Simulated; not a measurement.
# Ca3RhTl: results and run times by method

The system is a crystal of composition Ca3RhTl. A run at the r²SCAN level (10 atoms, 6×6×6 k mesh) needed 7.1 min, on 1 thread of an Intel Xeon at 2.7 GHz.

Cell: 10 atoms, space group P6_3/m, edges of 8.259, 8.259 and 5.024 Å, angles of 90°, 90° and 120°, 29.68 Å³ per atom. Single points with forces, stress, bands on a path, DOS, Bader charges, populations and fields on a grid, computed with an electronic-structure code. Settings: a 6×6×6 k mesh; no spin polarisation. Each one ran with 1 thread of an Intel Xeon at 2.7 GHz.

| Method | Basis | Gap (eV) | Pressure (GPa) | Largest force (eV/Å) | Wall time |
| --- | --- | --- | --- | --- | --- |
| PBE | PAW, 420 eV | none | 0.0 | 0.009 | 4.6 min |
| r²SCAN | PAW, 500 eV | none | −1.0 | 0.016 | 7.1 min |

No cost ratio is given, since the runs differ in settings.

The r²SCAN run was launched with `dft run input.yaml --threads 1 --pin off --max-ram 2560MiB --backend cpu --events-out ev --progress --plain --runs-dir out`.

Each time is the wall time of a single run on a host shared with other jobs, which makes it rough. The program was a development build of December 2026, and later builds may differ in speed. The results hold for the settings shown, and need not be converged.
